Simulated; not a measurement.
# How long does PBE0 take for C25H18O2S?

C25H18O2S has 46 atoms, and is taken here with a charge of −1 and with spin multiplicity 2. A run at the PBE0-D4/def2-TZVP level (982 basis functions) finished in 32 s, on one NVIDIA H100 GPU and 2 threads of an AMD EPYC 7R13 (Zen 3). Every run below took under five minutes.

Neighbour distances: C–S 1.78 to 1.84 Å, C–O 1.24 to 1.28 Å, C–C 1.39 to 1.52 Å, C–H 1.09 Å. No bond of normal length joins C7H5O2 and C18H13S, which come within 2.33 Å. Single points, computed with an electronic-structure code. Settings: def2-TZVP (982 functions); unrestricted; no search from other starts; density fitting. Each one ran with one NVIDIA H100 GPU and 2 threads of an AMD EPYC 7R13 (Zen 3).
- PBE-D4 (started from an earlier run): 14 s; energy −1511.07035 hartree
- BHLYP-D4 (started from an earlier run): 40 s; energy −1511.92540 hartree
- PBE0-D4: 32 s; energy −1511.15306 hartree

No ratio to PBE-D4 is drawn for BHLYP-D4 or PBE0-D4, because of different settings or a start from an earlier run. The highest filled level lies above zero in at least one run, where the extra charge is then held only by the finite basis.

The starting geometry is the same as above. Geometry optimisation, run with an electronic-structure code. Settings: def2-SVP (486 functions); unrestricted; no search from other starts; density fitting. r²SCAN-D4 took 1.7 min on one NVIDIA H100 GPU and 2 threads of an AMD EPYC 7R13 (Zen 3). Result: energy −1510.57843 hartree.

The highest filled level lies above zero in at least one run, where the extra charge is then held only by the finite basis.

The PBE0-D4/def2-TZVP run was launched with `dft run in.yaml --threads 2 --pin off --events-out ev --progress --plain --max-ram 20480MiB --backend cuda --devices 0, --max-vram 18GiB`.

Each time is the wall time of a single run on a host shared with other jobs, which makes it rough. Other jobs may have used the GPU too. The program was a development build of December 2026, and later builds may differ in speed. Results belong to these settings; their convergence is not shown here.
